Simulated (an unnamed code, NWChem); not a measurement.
# CH8BNO: results and run times by method

CH8BNO has 12 atoms, and is taken here as neutral and with spin multiplicity 1. A geometry optimisation at the B3LYP/6-31G* level (76 basis functions) finished in 53 s in the unnamed code, on 1 thread of an AMD EPYC 7R43 (Zen 3).

Neighbour distances at the start include: C–O 1.42 Å, B–N 1.48 Å, O–H 0.99 Å, N–H 1.01 Å. No bond of normal length joins BNH4 and CH4O, which come within 2.26 Å. Geometry optimisation, run with the unnamed code. Settings: 6-31G* (76 functions). B3LYP took 53 s on 1 thread of an AMD EPYC 7R43 (Zen 3). Result: energy −197.75879 hartree, dipole 3.09 D.

Another geometry was used too. Neighbour distances include: C–O 1.41 Å, B–N 1.38 Å, O–H 0.96 Å, N–H 1.01 Å. No bond of normal length joins BNH4 and CH4O, which come within 3.02 Å. Single point, computed with NWChem 7.3.0. Settings: pcseg-1, SVWN5. Result: energy −196.01125 hartree.

The B3LYP/6-31G* run was launched with `dft run input.yaml --threads 1 --pin off --max-ram 2048MiB --backend cpu --events-out ev --progress --plain --runs-dir out`.

Each time is the wall time of a single run on a host shared with other jobs, which makes it rough. The times of the unnamed code are those of a development build of December 2026. Unless noted, its times include a search for a lower state from other starts. Results belong to these settings; their convergence is not shown here.
